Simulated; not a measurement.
Ta7SnO19: results and run times by method

The system is a supercell of composition Ta7SnO19. A run at the HSE06 level (27 atoms, 1×1×1 shifted k mesh) took 27 s, on one NVIDIA H100 GPU and 2 threads of an AMD EPYC 7R13 (Zen 3). Every run below took under a minute.

Cell: 27 atoms, edges of 12.505, 6.727 and 13.272 Å, angles of 68.6°, 30.1° and 81.3°, 18.07 Å³ per atom. Single points with forces, run with an electronic-structure code. Settings: spin-polarised; total moment held. Hardware for each run: one NVIDIA H100 GPU and 2 threads of an AMD EPYC 7R13 (Zen 3).

Method  Basis                         k mesh         Gap (eV)  Largest force (eV/Å)  Net moment (μB)  Wall time
PBEsol  PAW (an earlier set), 420 eV  2×2×2 shifted  0.61      0.081                 1.00             10 s
r²SCAN  PAW (an earlier set), 500 eV  1×1×1 shifted  1.23      0.198                 1.00             17 s
HSE06   PAW (an earlier set), 420 eV  1×1×1 shifted  1.86      0.366                 1.00             27 s

No ratio to PBEsol is drawn for r²SCAN or HSE06, since the runs differ in settings.

Each time is the wall time of a single run on a host shared with other jobs, which makes it rough. Other jobs may have used the GPU too. The program was a development build of December 2026, and later builds may differ in speed. With spin, its times can include a search for a lower state. Gaps lie between the cell's highest filled and lowest empty level on the k mesh. The 1×1×1 mesh is coarse, and a denser one would cost more. Results belong to these settings; their convergence is not shown here.
